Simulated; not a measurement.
# The cost of calculations on AlSiSO

AlSiSO (SMILES O=[Si+][Al+][S-]) has 4 atoms, and is taken here with a charge of +1 and with spin multiplicity 3, which need not be its ground state. A run at the r²SCAN-D4/def2-SVP level (68 basis functions) finished in 45 s, on 1 thread of an AMD EPYC (Zen 3).

Neighbour distances: Al–S 2.18 Å, Al–Si 2.53 Å, Si–O 1.50 Å. Single points, run with an electronic-structure code. Settings: unrestricted. Each run used 1 thread of an AMD EPYC (Zen 3).

| Method | Basis | Energy (hartree) | Wall time | Notes |
| --- | --- | --- | --- | --- |
| r²SCAN-D4 | def2-SVP (68 functions) | −1004.52454 | 45 s | no search from other starts |
| HF | STO-3G (32 functions) | −991.43501 | 19 s |  |

No cost ratio is given, since the runs differ in settings. ⟨S²⟩ of the unrestricted determinant reaches 2.62, against 2.00 for a pure spin state. A busy host probably lengthened the run of HF/STO-3G.

The r²SCAN-D4/def2-SVP run was launched with `dft run input.yaml --threads 1 --pin off --max-ram 2610MiB --events-out events.jsonl --progress --plain --runs-dir runs`.

Times are wall-clock times, each measured once on a host shared with other jobs, which makes it rough. The times of the program are those of a development build of December 2026. Unless noted, its times include a search for a lower state from other starts. Results belong to these settings; their convergence is not shown here.
